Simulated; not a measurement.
# Timings for C6H5Cl2F: HF and r²SCAN

C6H5Cl2F (SMILES CC1C=C(Cl)C(Cl)=C1F) has 14 atoms, and is taken here as neutral and with spin multiplicity 1. A run at the r²SCAN-D4/def2-SVP level (159 basis functions) finished in 2.8 s, on 4 threads of an Arm Neoverse V1. Every run below took under ten seconds.

Neighbour distances: C–Cl 1.70 to 1.71 Å, C–F 1.33 Å, C–C 1.34 to 1.53 Å, C–H 1.07 to 1.10 Å. Single points, computed with an electronic-structure code. Hardware for each run: 4 threads of an Arm Neoverse V1.
- r²SCAN-D4 (def2-SVP, 159 functions; no search from other starts): 2.8 s; energy −1251.07953 hartree
- HF (STO-3G, 58 functions): 0.30 s; energy −1234.49256 hartree

No ratio is drawn from the two times, since the runs differ in settings.

The r²SCAN-D4/def2-SVP run was launched with `dft run input.yaml --threads 4 --pin off --max-ram 7830MiB --events-out events.jsonl --progress --plain --runs-dir runs`.

Each time is the wall time of a single run on a host shared with other jobs, which makes it rough. The program was a development build of December 2026, and later builds may differ in speed. Unless noted, its times include a search for a lower state from other starts. Results belong to these settings; their convergence is not shown here.
